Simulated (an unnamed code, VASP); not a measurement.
Ga7AlAs8: PBEsol and HSE06

The system is a periodic cell of composition Ga7AlAs8. A run at the HSE06 level (64 atoms, 1×1×1 shifted k mesh) needed 38 s in the unnamed code, on one NVIDIA GB200 GPU and 8 threads of an Arm Neoverse V2.

Cell: 64 atoms, space group Cm, edges of 11.322 Å, angles of 90°, 22.67 Å³ per atom. Single point with forces, populations and analysis of states, run with the unnamed code. Settings: plane waves to 420 eV with PAW; a 1×1×1 shifted k mesh; no spin polarisation; symmetry off. HSE06 took 38 s on one NVIDIA GB200 GPU and 8 threads of an Arm Neoverse V2. Result: gap 2.27 eV, largest force 0.068 eV/Å.

The cell is the same as above. Single point with forces and stress, computed with VASP 6.6.1. Settings: plane waves to 500 eV with PAW (Al, As, Ga_d); a 1×1×1 shifted k mesh; no spin polarisation; symmetry off; PBEsol with 1 MPI rank on an AMD EPYC 7R13 (Zen 3). Result: gap 1.37 eV, pressure 0.2 GPa, largest force 0.024 eV/Å.

The HSE06 run was launched with:
    dft run in.yaml --threads 8 --pin off --max-ram 118750MiB --runs-dir r --events-out ev --progress --plain --backend cuda --devices 0, --max-vram 170GiB

Each time is the wall time of a single run on a shared host, where other jobs can slow it. Other jobs may have used the GPU too. The times of the unnamed code are those of a development build of December 2026. Gaps are read on the k mesh, which can miss the band edges. Results belong to these settings; their convergence is not shown here.
